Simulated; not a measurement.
# The cost of calculations on MgCu6OF11

The system is a periodic cell of composition MgCu6OF11. A run at the r²SCAN level (19 atoms, 7×6×4 k mesh) took 15 min, on 2 threads of an Arm Neoverse N1.

Cell: 19 atoms, space group P1, edges of 4.963, 5.564 and 8.813 Å, angles of 91.6°, 90.8° and 99.9°, 12.61 Å³ per atom. Single points with forces, stress, populations and field gradients, computed with an electronic-structure code. Settings: a 7×6×4 k mesh; no spin polarisation. Each one ran with 2 threads of an Arm Neoverse N1.
- PBE (plane waves to 420 eV with PAW): 7.7 min; no gap, pressure 0.6 GPa, largest force 0.220 eV/Å
- PBEsol (plane waves to 420 eV with PAW): 8.4 min; no gap, pressure −4.3 GPa, largest force 0.475 eV/Å
- r²SCAN (plane waves to 500 eV with PAW; also fields on a grid): 15 min; no gap, pressure −4.6 GPa, largest force 0.457 eV/Å

No ratio to PBE is drawn for r²SCAN, since the runs differ in settings.

The r²SCAN run was launched with `dft run input.yaml --threads 2 --pin off --max-ram 5120MiB --backend cpu --events-out ev --progress --plain --runs-dir out`.

Each time is the wall time of a single run on a shared host, where other jobs can slow it. The times of the program are those of a development build of December 2026. Results belong to these settings; their convergence is not shown here.
